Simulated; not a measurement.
ZrN2H4F2: results and run times by method

ZrN2H4F2 has 9 atoms, and is taken here as neutral and with spin multiplicity 3, which need not be its ground state. A run at the r²SCAN-D4/def2-SVP level (107 basis functions) needed 5.4 s, on 2 threads of an Arm Neoverse V1.

Neighbour distances include: Zr–F 1.90 to 1.92 Å, Zr–N 2.15 to 3.01 Å, N–N 1.31 Å, Zr–H 1.85 Å. Single points, run with an electronic-structure code. Settings: unrestricted. Each run used 2 threads of an Arm Neoverse V1.

Method     Basis                     Energy (hartree)  Wall time  Notes
r²SCAN-D4  def2-SVP (107 functions)  −358.30000        5.4 s      no search from other starts; core potential
HF         STO-3G (51 functions)     −3809.20104       0.98 s

No cost ratio is given, since the runs differ in settings.

The r²SCAN-D4/def2-SVP run was launched with:
    dft run input.yaml --threads 2 --pin off --max-ram 5220MiB --events-out events.jsonl --progress --plain --runs-dir runs

Times are wall-clock times, each measured once on a shared host, where other jobs can slow it. The program was a development build of December 2026, and later builds may differ in speed. Unless noted, its times include a search for a lower state from other starts. Results belong to these settings; their convergence is not shown here.
